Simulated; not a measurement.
# What HF and r²SCAN cost for GaBSiHO

GaBSiHO has 5 atoms, and is taken here with a charge of +1 and with spin multiplicity 1. A run at the r²SCAN-D4/def2-SVP level (83 basis functions) needed 4.5 s, on 1 thread of an AMD EPYC (Zen 3). Every run below took under ten seconds.

Neighbour distances: B–Si 1.99 Å, B–O 1.18 Å, Si–H 1.50 Å. No bond of normal length joins BSiHO and Ga, which come within 2.98 Å. Single points, run with an electronic-structure code. Hardware for each run: 1 thread of an AMD EPYC (Zen 3).
- r²SCAN-D4 (def2-SVP, 83 functions; no search from other starts): 4.5 s; energy −2314.23325 hartree, HOMO–LUMO gap 1.95 eV
- HF (STO-3G, 38 functions): 3.3 s; energy −2285.06233 hartree

No cost ratio is given, since the runs differ in settings.

The r²SCAN-D4/def2-SVP run was launched with `dft run input.yaml --threads 1 --pin off --max-ram 2610MiB --events-out events.jsonl --progress --plain --runs-dir runs`.

Each time is the wall time of a single run on a shared host, where other jobs can slow it. The times of the program are those of a development build of December 2026. Unless noted, its times include a search for a lower state from other starts. The results hold for the settings shown, and need not be converged.
